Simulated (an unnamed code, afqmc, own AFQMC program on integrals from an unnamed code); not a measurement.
# BGeH3 at 13 levels of theory: results, times and hardware

BGeH3 has 5 atoms, and is taken here as neutral and with spin multiplicity 1. A run at the CCSDT(Q)/cc-pVTZ level (115 basis functions) finished in 5.0 s in the unnamed code, on one NVIDIA H100 GPU and 2 threads of an AMD EPYC 7R13 (Zen 3).

Neighbour distances: B–Ge 1.95 Å, Ge–H 1.78 Å, B–H 1.20 to 1.37 Å. The geometry need not be a minimum. Single points, run with the unnamed code.

| Method | Basis | Energy (hartree) | Correlation energy (hartree) | Wall time | Hardware | Notes |
| --- | --- | --- | --- | --- | --- | --- |
| PBE | cc-pVTZ (115 functions) | −2103.27126 | – | 4.6 s | 1 thread, AMD EPYC 7R13 (Zen 3) | unrestricted |
| r²SCAN | cc-pVTZ (115 functions) | −2103.59973 | – | 14 s | 1 thread, AMD EPYC 7R13 (Zen 3) | unrestricted |
| HF | cc-pVTZ (115 functions) | −2101.76792 | – | 9.5 s | 1 thread, AMD EPYC 7R13 (Zen 3) | unrestricted |
| B3LYP | cc-pVTZ (115 functions) | −2103.69083 | – | 3.7 s | 1 thread, AMD EPYC 7R13 (Zen 3) | unrestricted |
| PBE0 | cc-pVTZ (115 functions) | −2103.33013 | – | 4.4 s | 1 thread, AMD EPYC 7R13 (Zen 3) | unrestricted |
| ωB97M-V | cc-pVTZ (115 functions) | −2103.49516 | – | 15 s | 1 thread, AMD EPYC 7R13 (Zen 3) | unrestricted |
| B2PLYP | cc-pVTZ (115 functions) | −2103.18832 | – | 7.0 s | 1 thread, AMD EPYC 7R13 (Zen 3) | 15 frozen orbitals; unrestricted |
| RPA@PBE | cc-pVTZ (115 functions) | −2102.15635 | −0.42171 | 8.0 s | 1 thread, AMD EPYC 7R13 (Zen 3) | 15 frozen orbitals; unrestricted |
| SC-NEVPT2(2,2) | cc-pVTZ (115 functions) | −2101.98041 | – | 4.2 s | 1 × NVIDIA H100 + 2 threads, AMD EPYC 7R13 (Zen 3) | frozen core |
| CCSD(T) | cc-pVTZ (115 functions) | −2102.02407 | −0.25665 | 3.4 s | 1 thread, AMD EPYC 7R13 (Zen 3) | 15 frozen orbitals |
| CCSD(T) | def2-QZVPP (236 functions) | −2102.03903 | −0.26702 | 4.3 s | 1 × NVIDIA H100 + 1 thread, AMD EPYC 7R13 (Zen 3) | 15 frozen orbitals |
| CCSDT(Q) | cc-pVTZ (115 functions) | −2102.02571 | −0.25829 | 5.0 s | 1 × NVIDIA H100 + 2 threads, AMD EPYC 7R13 (Zen 3) | 15 frozen orbitals |
| CCSDTQ | cc-pVDZ (56 functions) | −2101.90939 | −0.22070 | 11 s | 1 × NVIDIA H100 + 2 threads, AMD EPYC 7R13 (Zen 3) | 15 frozen orbitals |

No ratio to PBE/cc-pVTZ is drawn for the higher levels, because of different hardware or settings or searches for a lower state. ⟨S²⟩ of the unrestricted determinant reaches 0.19, against 0.00 for a pure spin state. CCSDT(Q)/cc-pVTZ lies 1.64 millihartree below CCSD(T)/cc-pVTZ.

The geometry is the same as above. Single point, run with afqmc (an in-house AFQMC program). Settings: cc-pVDZ (56 functions); unrestricted; 10 correlated electrons; integrals made beforehand. AFQMC/HF (phaseless, with the HF trial state; statistical error 1.56 millihartree) result: energy −2101.91224 hartree.

The CCSDT(Q)/cc-pVTZ run was launched with `dft run in.yaml --threads 2 --pin off --events-out ev --progress --plain --max-ram 16896MiB --backend cuda --devices 0, --max-vram 18GiB`.

Each time is the wall time of a single run on a host shared with other jobs, which makes it rough. Other jobs may have used the GPU too. The unnamed code was a development build of December 2026, and later builds may differ in speed. Unless noted, its times include a search for a lower state from other starts. The results hold for the settings shown, and need not be converged.
